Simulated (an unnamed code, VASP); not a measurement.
# Zn2Ga2N2O2: results and run times by method

The system is an interface cell of composition Zn2Ga2N2O2. A run at the HSE06 level (8 atoms, 3×4×2 k mesh) finished in 27 min in VASP, with 4 MPI ranks on an Intel Xeon Platinum 8375C (Ice Lake).

Cell: 8 atoms, edges of 5.262, 3.230 and 5.508 Å, angles of 90°. Single points with forces and stress, run with VASP 6.6.1. Settings: plane waves to 520 eV with PAW (Ga_d, N, O, Zn); no spin polarisation.

| Method | k mesh | Gap (eV) | Largest force (eV/Å) | Wall time | Hardware |
| --- | --- | --- | --- | --- | --- |
| PBEsol | 4×6×4 | 1.18 | 0.054 | 2.7 min | 1 MPI rank, Intel Xeon Platinum 8481C (Sapphire Rapids) |
| HSE06 | 3×4×2 | 2.59 | 0.222 | 27 min | 4 MPI ranks, Intel Xeon Platinum 8375C (Ice Lake) |

No ratio is drawn from the two times, since the runs differ in hardware and settings. The time of HSE06 includes a first step with PBE, which took 17 s.

The cell is the same as above. Single point with forces, populations and analysis of states, computed with the unnamed code. Settings: plane waves to 420 eV with PAW; a 3×4×2 k mesh; no spin polarisation. HSE06 result: gap 2.60 eV, largest force 0.164 eV/Å.

Each step of the HSE06 (VASP) run was launched with `mpirun -np 4 vasp_std > vasp.out`.

Times are wall-clock times, each measured once on a host shared with other jobs, which makes it rough. Gaps lie between the cell's highest filled and lowest empty level on the k mesh. Results belong to these settings; their convergence is not shown here.
